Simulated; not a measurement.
# Timings for CH3Cl2NSn: BLYP, CCSD(T) and more

CH3Cl2NSn has 8 atoms, and is taken here as neutral and with spin multiplicity 1. A run at the CCSD(T)/def2-TZVPP level (238 basis functions) took 1.8 min, on 4 threads of an Intel Xeon Platinum 8488C (Sapphire Rapids). Every run below took under five minutes.

Neighbour distances include: Sn–Cl 2.41 to 2.42 Å, Sn–N 2.37 Å, C–N 1.26 Å, N–H 1.02 Å. Single points, run with an electronic-structure code. Settings: core potential. Hardware for each run: 4 threads of an Intel Xeon Platinum 8488C (Sapphire Rapids).

| Method | Basis | Energy (hartree) | Correlation energy (hartree) | HOMO–LUMO gap (eV) | Dipole (D) | Wall time | Notes |
| --- | --- | --- | --- | --- | --- | --- | --- |
| BLYP-D4 | def2-TZVPP (238 functions) | −1229.48055 | – | 2.77 | – | 1.4 s |  |
| revPBE-D4 | def2-TZVPP (238 functions) | −1229.41855 | – | 2.79 | – | 1.4 s |  |
| B97M-V | def2-TZVPP (238 functions) | −1229.29847 | – | 3.23 | – | 4.9 s |  |
| r²SCAN-D4 | def2-TZVPP (238 functions) | −1229.51350 | – | 3.21 | 6.04 | 2.8 s | also forces |
| BHLYP-D4 | def2-TZVPP (238 functions) | −1229.43140 | – | 6.96 | – | 2.4 s |  |
| HSE06-D4 | def2-TZVPP (238 functions) | −1229.12005 | – | 4.10 | – | 2.9 s |  |
| PBE0-D4 | def2-TZVPP (238 functions) | −1229.14229 | – | 4.87 | – | 2.4 s |  |
| PBE-QIDH | def2-TZVPP (238 functions) | −1228.75357 | – | – | – | 4.0 s | 16 frozen orbitals |
| MP2 | def2-QZVPP (426 functions) | −1227.96320 | −1.33446 | – | – | 17 s | 16 frozen orbitals |
| RPA@PBE | def2-TZVPP (238 functions) | −1228.16457 | −1.63534 | – | – | 3.7 s | 16 frozen orbitals |
| CCSD(T) | def2-TZVPP (238 functions) | −1227.73019 | −1.13398 | – | – | 1.8 min | 16 frozen orbitals |

With matching settings and hardware, PBE-QIDH/def2-TZVPP took about 2.8 times as long as BLYP-D4/def2-TZVPP, RPA@PBE/def2-TZVPP about 2.6 times and CCSD(T)/def2-TZVPP about 76 times. No ratio to BLYP-D4/def2-TZVPP is drawn for r²SCAN-D4/def2-TZVPP or MP2/def2-QZVPP, since the runs differ in settings.

The CCSD(T)/def2-TZVPP run was launched with `dft run in.yaml --threads 4 --pin off --events-out ev --progress --plain --max-ram 10444MiB`.

Times are wall-clock times, each measured once on a host shared with other jobs, which makes it rough. The program was a development build of December 2026, and later builds may differ in speed. Unless noted, its times include a search for a lower state from other starts. Results belong to these settings; their convergence is not shown here.
